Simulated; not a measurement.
# How long does HSE06 take for In2BiAs?

The system is a crystal of composition In2BiAs. A run at the HSE06 level (4 atoms, 4×4×4 k mesh) took 3.1 min, on 2 threads of an Arm Neoverse V2.

Cell: 4 atoms, space group R3m, edges of 7.904 Å, angles of 33.4°, 33.35 Å³ per atom. Single points with forces, stress and bands on a path, run with an electronic-structure code. Settings: no spin polarisation. Hardware for each run: 2 threads of an Arm Neoverse V2.
- PBE (plane waves to 420 eV with PAW; 6×6×6 mesh): 13 s; no gap, pressure 1.7 GPa, largest force 0.054 eV/Å
- r²SCAN (plane waves to 500 eV with PAW; 6×6×6 mesh): 16 s; no gap, pressure 0.0 GPa, largest force 0.000 eV/Å
- HSE06 (plane waves to 420 eV with PAW; 4×4×4 mesh): 3.1 min; no gap, pressure 0.0 GPa, largest force 0.042 eV/Å

No ratio to PBE is drawn for r²SCAN or HSE06, since the runs differ in settings.

Starting cell: 4 atoms, space group R3m, edges of 8.025 Å, angles of 33.3°, 34.73 Å³ per atom. Relaxation of cell and atoms, run with an electronic-structure code. Settings: plane waves to 500 eV with PAW; a 6×6×6 k mesh; no spin polarisation. r²SCAN took 56 s on 2 threads of an Arm Neoverse V2. Result: relaxed volume 33.35 Å³/atom, no gap.

The HSE06 run was launched with `dft run input.yaml --threads 2 --pin off --max-ram 2211MiB --backend cpu --events-out ev --progress --plain --runs-dir out`.

Each time is the wall time of a single run on a shared host, where other jobs can slow it. The program was a development build of December 2026, and later builds may differ in speed. The results hold for the settings shown, and need not be converged.
